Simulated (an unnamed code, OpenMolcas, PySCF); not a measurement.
SiH3: results and run times by method

SiH3 has 4 atoms, and is taken here as neutral and with spin multiplicity 4, which need not be its ground state. A run at the CCSDT(Q)/cc-pVTZ level (76 basis functions) needed 6.0 min in the unnamed code, on 1 thread of an Arm Neoverse V1.

Neighbour distances: Si–H 1.49 Å. The geometry need not be a minimum. Single points, computed with the unnamed code.

Method               Basis                       Energy (hartree)  Correlation energy (hartree)  Wall time  Hardware                                            Notes
PBE                  cc-pVTZ (76 functions)      −290.77946        –                             12 s       1 thread, Arm Neoverse V1                           unrestricted
r²SCAN               cc-pVTZ (76 functions)      −290.90605        –                             27 s       1 thread, Arm Neoverse V1                           unrestricted
HF                   cc-pVTZ (76 functions)      −290.32958        –                             3.6 s      1 thread, Arm Neoverse V1                           unrestricted
B3LYP                cc-pVTZ (76 functions)      −290.95209        –                             8.0 s      1 thread, Arm Neoverse V1                           unrestricted
PBE0                 cc-pVTZ (76 functions)      −290.80430        –                             6.0 s      1 thread, Arm Neoverse V1                           unrestricted
ωB97M-V              cc-pVTZ (76 functions)      −290.88061        –                             13 s       1 thread, Arm Neoverse V1                           unrestricted
B2PLYP               cc-pVTZ (76 functions)      −290.79400        –                             18 s       1 thread, Arm Neoverse V1                           5 frozen orbitals; unrestricted
MP2                  6-31G* (25 functions)       −290.34240        −0.06287                      1.3 s      1 thread, Arm Neoverse V1                           5 frozen orbitals; unrestricted; also forces
RPA@PBE              cc-pVTZ (76 functions)      −290.57942        −0.27104                      30 s       1 thread, Arm Neoverse V1                           5 frozen orbitals; unrestricted
FIC-NEVPT4(SD)(5,6)  def2-mTZVP (31 functions)   −290.39560        –                             3.0 s      1 thread, Arm Neoverse V1                           frozen core; restricted open-shell
CCSD(T)              cc-pVTZ (76 functions)      −290.46737        −0.13778                      34 s       1 thread, Arm Neoverse V1                           5 frozen orbitals; unrestricted
CCSD(T)              def2-QZVPP (160 functions)  −290.48434        −0.14514                      72 s       1 × NVIDIA H100 + 2 threads, AMD EPYC 7R13 (Zen 3)  5 frozen orbitals; unrestricted
CCSDT                cc-pVDZ (33 functions)      −290.42722        −0.11633                      39 s       1 thread, Arm Neoverse V1                           5 frozen orbitals; unrestricted; also forces
CCSDT(Q)             cc-pVTZ (76 functions)      −290.47095        −0.14137                      6.0 min    1 thread, Arm Neoverse V1                           5 frozen orbitals; unrestricted
full CI              6-31G (19 functions)        −290.30734        –                             10 s       1 × NVIDIA H100 + 1 thread, AMD EPYC 7R13 (Zen 3)   5 frozen orbitals; restricted open-shell

No ratio to PBE/cc-pVTZ is drawn for the higher levels, because of different hardware or settings or searches for a lower state. CCSDT(Q)/cc-pVTZ lies 3.58 millihartree below CCSD(T)/cc-pVTZ. The T1 diagnostic reaches 0.054, so coupled cluster is less dependable here than usual.

Neighbour distances: Si–H 1.49 Å. Single points, run with PySCF 2.14.0. Settings: 6-31G (19 functions); unrestricted. Hardware for each run: 1 thread of an Arm Neoverse V1.

Method   Energy (hartree)  Correlation energy (hartree)  Dipole (D)  Notes
PBE      −290.69967        –                             1.62
r²SCAN   −290.82435        –                             1.60
PBE0     −290.72436        –                             1.59
B2PLYP   −290.68947        –                             –           5 frozen orbitals
MP2      −290.28428        −0.03982                      –           5 frozen orbitals
CISD     −290.30199        −0.05753                      –           5 frozen orbitals
CCSD(T)  −290.30461        −0.06015                      –           5 frozen orbitals

MP2 gives 66 % of the correlation energy of CCSD(T).

The geometry is the same as just above. Single points, run with OpenMolcas 26.06. Settings: 6-31G (19 functions). Each one ran with 1 thread of an Arm Neoverse V1.

Method   Energy (hartree)  Dipole (D)  Notes
PBE      −290.69967        1.62        unrestricted
r²SCAN   −290.82435        1.60        unrestricted
HF       −290.24446        1.88        unrestricted
B3LYP    −290.87110        1.47        unrestricted
CCSD(T)  −290.30460        –           5 frozen orbitals; restricted open-shell

The CCSDT(Q)/cc-pVTZ run was launched with:
    dft run in.yaml --threads 1 --pin off --events-out ev --progress --plain --max-ram 2393MiB

Each time is the wall time of a single run on a host shared with other jobs, which makes it rough. Other jobs may have used the GPU too. The unnamed code was a development build of December 2026, and later builds may differ in speed. Unless noted, its times include a search for a lower state from other starts. Results belong to these settings; their convergence is not shown here.
